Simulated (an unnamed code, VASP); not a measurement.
# TaFe2Ga: PBE and r²SCAN

The system is a crystal of composition TaFe2Ga. A relaxation of cell and atoms at the r²SCAN level (4 atoms, 14×14×14 k mesh) took 48 s in the unnamed code, on 1 thread of an Intel Xeon 6975P-C (Granite Rapids).

Starting cell: 4 atoms, space group Fm-3m, edges of 4.182 Å, angles of 60°, 12.92 Å³ per atom. Relaxation of cell and atoms, computed with the unnamed code. Settings: plane waves to 500 eV with PAW; a 14×14×14 k mesh; no spin polarisation. r²SCAN took 48 s on 1 thread of an Intel Xeon 6975P-C (Granite Rapids). Result: relaxed volume 12.59 Å³/atom, gap 0.40 eV.

The cell is the same as at the start above. Single point, computed with VASP 6.6.1. Settings: plane waves to 600 eV with PAW (Fe, Ga_d, Ta_pv); a 6×6×6 k mesh; no spin polarisation; PBE. Result: no gap, pressure 0.0 GPa.

The r²SCAN run was launched with `dft run input.yaml --threads 1 --pin off --max-ram 2560MiB --backend cpu --events-out ev --progress --plain --runs-dir out`.

Each time is the wall time of a single run on a host shared with other jobs, which makes it rough. The times of the unnamed code are those of a development build of December 2026. Gaps are read on the k mesh, which can miss the band edges. Results belong to these settings; their convergence is not shown here.
